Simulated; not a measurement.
What HF and r²SCAN cost for CH3F3OSn

CH3F3OSn has 9 atoms, and is taken here as neutral and with spin multiplicity 1. A run at the r²SCAN-D4/def2-SVP level (111 basis functions) finished in 2.0 s, on 2 threads of an Arm Neoverse V2. Every run below took under ten seconds.

Neighbour distances include: Sn–F 2.10 Å, C–F 1.37 Å, C–O 1.39 Å, O–H 0.97 Å. No bond of normal length joins CH3FO and SnF2, which come within 2.42 Å. Single points, run with an electronic-structure code. Each run used 2 threads of an Arm Neoverse V2.

Method     Basis                     Energy (hartree)  Wall time  Notes
r²SCAN-D4  def2-SVP (111 functions)  −628.60877        2.0 s      no search from other starts; core potential
HF         STO-3G (55 functions)     −6370.33804       0.42 s

No ratio is drawn from the two times, since the runs differ in settings.

The r²SCAN-D4/def2-SVP run was launched with:
    dft run input.yaml --threads 2 --pin off --max-ram 4350MiB --events-out events.jsonl --progress --plain --runs-dir runs

Each time is the wall time of a single run on a host shared with other jobs, which makes it rough. The times of the program are those of a development build of December 2026. Unless noted, its times include a search for a lower state from other starts. Results belong to these settings; their convergence is not shown here.
